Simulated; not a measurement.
# C2H6F2Si2: results and run times by method

C2H6F2Si2 (SMILES F[SiH](F)C=C[SiH3]) has 12 atoms, and is taken here as neutral and with spin multiplicity 1. A run at the CCSD(T)/def2-TZVPP level (292 basis functions) took 3.4 s, on one NVIDIA H100 GPU and 2 threads of an AMD EPYC 7R13 (Zen 3).

Neighbour distances include: Si–F 1.59 Å, Si–C 1.85 to 1.87 Å, C–C 1.34 Å, Si–H 1.47 to 1.49 Å. Single points, run with an electronic-structure code. Hardware for each run: one NVIDIA H100 GPU and 2 threads of an AMD EPYC 7R13 (Zen 3).

| Method | Basis | Energy (hartree) | Correlation energy (hartree) | HOMO–LUMO gap (eV) | Dipole (D) | Wall time | Notes |
| --- | --- | --- | --- | --- | --- | --- | --- |
| PBE-D4 | def2-TZVPP (292 functions) | −858.14650 | – | 4.88 | 2.16 | 2.0 s | also forces |
| r²SCAN-D4 | def2-TZVPP (292 functions) | −858.56340 | – | 5.29 | 2.21 | 2.5 s | also forces |
| PBE0-D4 | def2-TZVPP (292 functions) | −858.21530 | – | 6.98 | – | 1.6 s |  |
| ωB97M-V | def2-TZVPP (292 functions) | −858.61415 | – | 11.27 | 2.22 | 3.6 s | also forces |
| ωB97X-V | def2-TZVPP (292 functions) | −858.56270 | – | 11.51 | – | 2.7 s |  |
| B2PLYP | def2-TZVPP (292 functions) | −858.32867 | – | – | – | 2.4 s | 14 frozen orbitals |
| MP2 | def2-QZVPP (548 functions) | −857.41747 | −1.14721 | – | – | 3.5 s | 14 frozen orbitals |
| CCSD(T) | def2-TZVPP (292 functions) | −857.38294 | −1.14432 | – | – | 3.4 s | 14 frozen orbitals |

No ratio to PBE-D4/def2-TZVPP is drawn for the higher levels, because of different settings or a GPU on a shared host.

The CCSD(T)/def2-TZVPP run was launched with `dft run in.yaml --threads 2 --pin off --events-out ev --progress --plain --max-ram 22528MiB --backend cuda --devices 0, --max-vram 18GiB`.

Times are wall-clock times, each measured once on a shared host, where other jobs can slow it. Other jobs may have used the GPU too. The program was a development build of December 2026, and later builds may differ in speed. Unless noted, its times include a search for a lower state from other starts. Results belong to these settings; their convergence is not shown here.
